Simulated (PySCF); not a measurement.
# C7H8NO2: results and run times by method

C7H8NO2 (SMILES CC(=O)C(CC#N)=C(C)[O-]) has 18 atoms, and is taken here with a charge of −1 and with spin multiplicity 1. An NMR calculation at the PBE0/pcSseg-1 level (210 basis functions) needed 44 s in PySCF, on 1 thread of an Arm Neoverse V1. Every run below took under a minute.

Neighbour distances: C–O 1.24 Å, C–N 1.16 Å, C–C 1.43 to 1.53 Å, C–H 1.10 Å. NMR calculations, computed with PySCF 2.14.0 (with in-house routines). Settings: pcSseg-1 (210 functions); density fitting. Hardware for each run: 1 thread of an Arm Neoverse V1.
- B97-2: 41 s; mean C shielding 88.2 ppm, mean H shielding 29.15 ppm, HOMO–LUMO gap 5.25 eV
- PBE0 (also field gradients): 44 s; mean C shielding 87.1 ppm, mean H shielding 29.04 ppm, HOMO–LUMO gap 5.53 eV

No cost ratio is given, since the runs differ in settings.

Each time is the wall time of a single run on a shared host, where other jobs can slow it. Results belong to these settings; their convergence is not shown here.
